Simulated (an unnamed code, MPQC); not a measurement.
# What SVWN5 and CCSD cost for CH3NaO

CH3NaO (SMILES C[O][Na]) has 6 atoms, and is taken here as neutral and with spin multiplicity 1. A run at the CCSD/x2c-SVPall level (58 basis functions) took 2.5 s in the unnamed code, on 1 thread of an Intel Xeon 6975P-C (Granite Rapids).

Neighbour distances: Na–O 1.81 Å, C–O 1.37 Å, C–H 1.10 Å. Single points, run with MPQC 2.3.1.
- SVWN5 (STO-2G, 22 functions): 2.7 s on 1 thread of an Intel Xeon at 2.5 GHz (Skylake/Cascade Lake); energy −264.04601 hartree, HOMO–LUMO gap 0.47 eV
- HF (def2-TZVP, 112 functions; started from an earlier run; also forces): 40 s on 1 thread of an Arm Neoverse V1; energy −276.36200 hartree, HOMO–LUMO gap 8.48 eV
- PBE0 (def2-SVP, 58 functions; started from an earlier run; also forces): 46 s on 1 thread of an Arm Neoverse V1; energy −277.03654 hartree, HOMO–LUMO gap 3.42 eV
- MP2 (6-31++G, 52 functions; 3 frozen orbitals): 6.6 s on 1 thread of an Intel Xeon at 2.5 GHz (Skylake/Cascade Lake); energy −276.50290 hartree, correlation energy −0.23393 hartree

No ratio to SVWN5/STO-2G is drawn for PBE0/def2-SVP or MP2/6-31++G, since the runs differ in hardware or settings.

Another geometry was used too. Neighbour distances: Na–O 1.91 Å, Na–C 2.95 Å, C–O 1.71 Å, C–H 1.11 to 1.22 Å. The geometry need not be a minimum. Single point with forces, computed with the unnamed code. Settings: x2c-SVPall (58 functions). CCSD (3 frozen orbitals) took 2.5 s on 1 thread of an Intel Xeon 6975P-C (Granite Rapids). Result: energy −276.72348 hartree, correlation energy −0.37961 hartree.

The CCSD/x2c-SVPall run was launched with `dft run job.yaml --threads 1 --pin off --max-ram 2610MiB --events-out events.jsonl --progress --plain --runs-dir runs`.

Times are wall-clock times, each measured once on a shared host, where other jobs can slow it. The times of the unnamed code are those of a development build of December 2026. Unless noted, its times include a search for a lower state from other starts. Results belong to these settings; their convergence is not shown here.
